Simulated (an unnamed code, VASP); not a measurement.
# Ge64N at 2 levels of theory: results, times and hardware

The system is a supercell of composition Ge64N with a charge of −1 per cell. A run at the r²SCAN level (65 atoms, 1×1×1 shifted k mesh) took 5.2 s in the unnamed code, on one NVIDIA GB200 GPU and 8 threads of an Arm Neoverse V2.

Cell: 65 atoms, edges of 11.351 Å, angles of 90°, 22.50 Å³ per atom. Single point with forces, populations and analysis of states, computed with the unnamed code. Settings: plane waves to 500 eV with PAW; a 1×1×1 shifted k mesh; no spin polarisation; symmetry off. r²SCAN took 5.2 s on one NVIDIA GB200 GPU and 8 threads of an Arm Neoverse V2. Result: gap 0.59 eV, largest force 0.145 eV/Å.

Cell: 65 atoms, edges of 11.351 Å, angles of 90°, 22.50 Å³ per atom. Its atoms' positions may differ from those above. Single point with forces, stress and fields on a grid, computed with VASP 6.6.1. Settings: plane waves to 520 eV with PAW (Ge_d, N); a 1×1×1 shifted k mesh; no spin polarisation; symmetry off; PBEsol. Result: largest force 0.035 eV/Å.

The r²SCAN run was launched with `dft run in.yaml --threads 8 --pin off --max-ram 118750MiB --runs-dir r --events-out ev --progress --plain --backend cuda --devices 0, --max-vram 170GiB`.

Each time is the wall time of a single run on a shared host, where other jobs can slow it. Other jobs may have used the GPU too. The unnamed code was a development build of December 2026, and later builds may differ in speed. Gaps lie between the cell's highest filled and lowest empty level on the k mesh. The results hold for the settings shown, and need not be converged.
